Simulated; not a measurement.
How long does RPA@HF take for Ta2O5?

Ta2O5 has 7 atoms, and is taken here with a charge of −1 and with spin multiplicity 2. A run at the RPA@HF/def2-mTZVPP level (192 basis functions) took 9.5 s, on 4 threads of an Arm Neoverse V2.

Neighbour distances: Ta–Ta 2.71 Å, Ta–O 1.73 to 2.48 Å, O–O 1.47 Å. Single points, run with an electronic-structure code. Settings: def2-TZVPD (286 functions); unrestricted; no search from other starts; core potential. Hardware for each run: 4 threads of an Arm Neoverse V2.

Method     Energy (hartree)  Wall time  Notes
PBE-D4     −490.28934        11 s       started from an earlier run
r²SCAN-D4  −490.46346        25 s       started from an earlier run
PBE0-D4    −490.14003        21 s

No ratio to PBE-D4 is drawn for r²SCAN-D4 or PBE0-D4, because of different settings or a start from an earlier run. The highest filled level lies above zero in at least one run, where the extra charge is then held only by the finite basis.

Another geometry was used too. Neighbour distances: Ta–Ta 2.72 Å, Ta–O 1.69 to 2.43 Å, O–O 1.47 Å. The geometry need not be a minimum. Single point, computed with an electronic-structure code. Settings: def2-mTZVPP (192 functions); unrestricted; no search from other starts; core potential. RPA@HF (13 frozen orbitals) took 9.5 s on 4 threads of an Arm Neoverse V2. Result: energy −488.66949 hartree, correlation energy −1.34329 hartree.

⟨S²⟩ of the unrestricted determinant reaches 1.12, against 0.75 for a pure spin state.

The RPA@HF/def2-mTZVPP run was launched with:
    dft run in.yaml --threads 4 --pin off --events-out ev --progress --plain --max-ram 4787MiB

Times are wall-clock times, each measured once on a host shared with other jobs, which makes it rough. The program was a development build of December 2026, and later builds may differ in speed. Results belong to these settings; their convergence is not shown here.
